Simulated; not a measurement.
# The cost of calculations on HfSiH8O8

HfSiH8O8 has 18 atoms, and is taken here as neutral and with spin multiplicity 1. A run at the CCSD(T)/def2-TZVPP level needed 43 s, on one NVIDIA H100 GPU and 4 threads of an AMD EPYC 7R13 (Zen 3). Every run below took under a minute.

Neighbour distances include: Hf–Si 3.13 Å, Hf–O 1.94 to 2.51 Å, Si–O 1.63 to 1.69 Å, Hf–H 2.33 Å. The geometry comes from a search for a transition state. Single points, computed with an electronic-structure code. Settings: def2-TZVPP; core potential. Each run used one NVIDIA H100 GPU and 4 threads of an AMD EPYC 7R13 (Zen 3).

| Method | Energy (hartree) | Dipole (D) | Wall time | Notes |
| --- | --- | --- | --- | --- |
| PBE-D4 | −944.16904 | 3.44 | 4.1 s | also forces |
| r²SCAN-D4 | −944.64426 | 3.56 | 4.1 s | also forces |
| B3LYP-D4 | −944.98216 | 3.62 | 3.9 s | also forces |
| PBE0-D4 | −944.15298 | 3.63 | 3.8 s | also forces |
| ωB97M-V | −944.66138 | 3.71 | 5.3 s | also forces |
| PBE-QIDH | −943.91377 | – | 5.0 s |  |
| MP2 | −943.17422 | – | 4.6 s |  |
| CCSD(T) | −943.26803 | – | 43 s |  |

No ratio to PBE-D4 is drawn for the higher levels, because of different settings or a GPU on a shared host.

Each time is the wall time of a single run on a host shared with other jobs, which makes it rough. Other jobs may have used the GPU too. The times of the program are those of a development build of December 2026. Unless noted, its times include a search for a lower state from other starts. The results hold for the settings shown, and need not be converged.
